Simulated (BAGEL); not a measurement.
# The cost of calculations on C4H4Cl

C4H4Cl (SMILES CC#C[CH-]Cl) has 9 atoms, and is taken here with a charge of −1 and with spin multiplicity 1. A run at the PBE0/cc-pVDZ level (94 basis functions) took 13 s in BAGEL, on 1 thread of an Arm Neoverse V2. Every run below took under a minute.

Neighbour distances: C–Cl 1.86 Å, C–C 1.22 to 1.46 Å, C–H 1.10 Å. Single points, run with BAGEL 1.2.2. Settings: density fitting with qzvpp-jkfit. Each run used 1 thread of an Arm Neoverse V2.

| Method | Basis | Energy (hartree) | HOMO–LUMO gap (eV) | Wall time |
| --- | --- | --- | --- | --- |
| HF | cc-pVDZ (94 functions) | −613.19965 | 10.28 | 2.2 s |
| B3LYP | 6-31G* (82 functions) | −614.92771 | 4.21 | 10 s |
| PBE0 | cc-pVDZ (94 functions) | −614.61240 | 4.66 | 13 s |

No ratio to HF/cc-pVDZ is drawn for B3LYP/6-31G* or PBE0/cc-pVDZ, because of different settings or a very short run. The highest filled level lies above zero in at least one run, where the extra charge is then held only by the finite basis.

The PBE0/cc-pVDZ run was launched with `BAGEL_NUM_THREADS=1 BAGEL input.json > input.out`.

Times are wall-clock times, each measured once on a shared host, where other jobs can slow it. The results hold for the settings shown, and need not be converged.
